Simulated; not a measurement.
# C6H5FN2: results and run times by method

C6H5FN2 (SMILES C=Cc1cnc(F)cn1) has 14 atoms, and is taken here as neutral and with spin multiplicity 1. A run at the CCSD(T)/def2-SVP level (151 basis functions) took 2.1 min, on 2 threads of an Arm Neoverse V1.

Neighbour distances: C–F 1.33 Å, C–N 1.31 to 1.35 Å, C–C 1.34 to 1.47 Å, C–H 1.09 to 1.10 Å. Single points, run with an electronic-structure code. Each run used 2 threads of an Arm Neoverse V1.
- MP2 (def2-TZVPP, 349 functions; 9 frozen orbitals): 28 s; energy −440.16328 hartree, correlation energy −1.57321 hartree
- CCSD(T) (def2-SVP, 151 functions; 9 frozen orbitals): 2.1 min; energy −439.45197 hartree, correlation energy −1.36588 hartree

No ratio is drawn from the two times, since the runs differ in settings.

Another geometry was used too. Neighbour distances: C–F 1.34 Å, C–N 1.31 to 1.34 Å, C–C 1.33 to 1.46 Å, C–H 1.08 Å. Single point, run with an electronic-structure code. Settings: def2-SVP (151 functions); no search from other starts. r²SCAN-D4 took 4.8 s on 2 threads of an Arm Neoverse V1. Result: energy −440.40019 hartree, HOMO–LUMO gap 3.70 eV.

The CCSD(T)/def2-SVP run was launched with `dft run input.yaml --threads 2 --pin off --max-ram 5220MiB --events-out events.jsonl --progress --plain --runs-dir runs`.

Times are wall-clock times, each measured once on a shared host, where other jobs can slow it. The program was a development build of December 2026, and later builds may differ in speed. Unless noted, its times include a search for a lower state from other starts. Results belong to these settings; their convergence is not shown here.
